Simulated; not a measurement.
# The cost of calculations on MgH3SO

MgH3SO (SMILES [OH2+][S][MgH]) has 6 atoms, and is taken here with a charge of +1 and with spin multiplicity 1. A run at the CCSD(T)/def2-TZVPP level (147 basis functions) finished in 27 s, on 2 threads of an Arm Neoverse V1. Every run below took under a minute.

Neighbour distances: Mg–S 2.46 Å, S–O 1.82 Å, Mg–H 1.67 Å, O–H 0.97 Å. Single points, computed with an electronic-structure code. Settings: def2-TZVPP (147 functions). Each run used 2 threads of an Arm Neoverse V1.

| Method | Energy (hartree) | Correlation energy (hartree) | HOMO–LUMO gap (eV) | Wall time | Notes |
| --- | --- | --- | --- | --- | --- |
| PBE-D4 | −674.66085 | – | – | 1.6 s |  |
| r²SCAN-D4 | −674.93907 | – | – | 3.1 s |  |
| B3LYP-D4 | −675.08270 | – | – | 2.0 s |  |
| PBE0-D4 | −674.70975 | – | 4.00 | 1.8 s |  |
| ωB97M-V | −674.97669 | – | – | 7.0 s |  |
| CCSD(T) | −674.17710 | −0.66394 | – | 27 s | 7 frozen orbitals |

On like hardware and at like settings, r²SCAN-D4 took about 2.0 times as long as PBE-D4, ωB97M-V about 4.5 times and CCSD(T) about 17 times.

The CCSD(T) run was launched with `dft run in.yaml --threads 2 --pin off --events-out ev --progress --plain --max-ram 4352MiB`.

Times are wall-clock times, each measured once on a host shared with other jobs, which makes it rough. The program was a development build of December 2026, and later builds may differ in speed. Unless noted, its times include a search for a lower state from other starts. Results belong to these settings; their convergence is not shown here.
